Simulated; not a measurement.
# Timings for Hg3Se3: PBE, MP2 and more

Hg3Se3 has 6 atoms, and is taken here as neutral and with spin multiplicity 1. A run at the MP2/def2-TZVP level (273 basis functions) needed 18 s, on 4 threads of an Arm Neoverse V1, building on an earlier run.

Neighbour distances: Hg–Hg 3.07 to 3.13 Å, Hg–Se 2.57 to 2.59 Å, Se–Se 2.41 Å. Single points, computed with an electronic-structure code. Settings: def2-TZVP (273 functions); no search from other starts; core potential; started from an earlier run. Each run used 4 threads of an Arm Neoverse V1.

| Method | Energy (hartree) | Correlation energy (hartree) | HOMO–LUMO gap (eV) | Dipole (D) | Wall time | Notes |
| --- | --- | --- | --- | --- | --- | --- |
| PBE-D4 | −7664.32420 | – | 1.05 | 2.06 | 9.5 s | also forces |
| r²SCAN-D4 | −7665.44569 | – | 1.26 | – | 16 s |  |
| PBE0-D4 | −7664.41973 | – | 2.57 | – | 22 s |  |
| r²SCAN0-D4 | −7665.24114 | – | 2.72 | – | 25 s |  |
| PBE-QIDH | −7662.89721 | – | – | – | 28 s | 27 frozen orbitals |
| MP2 | −7659.36895 | −2.15623 | – | – | 18 s | 27 frozen orbitals |

No ratio to PBE-D4 is drawn for the higher levels, since the runs differ in settings.

The MP2 run was launched with `dft run in.yaml --threads 4 --pin off --events-out ev --progress --plain --max-ram 4787MiB`.

Times are wall-clock times, each measured once on a shared host, where other jobs can slow it. The program was a development build of December 2026, and later builds may differ in speed. The results hold for the settings shown, and need not be converged.
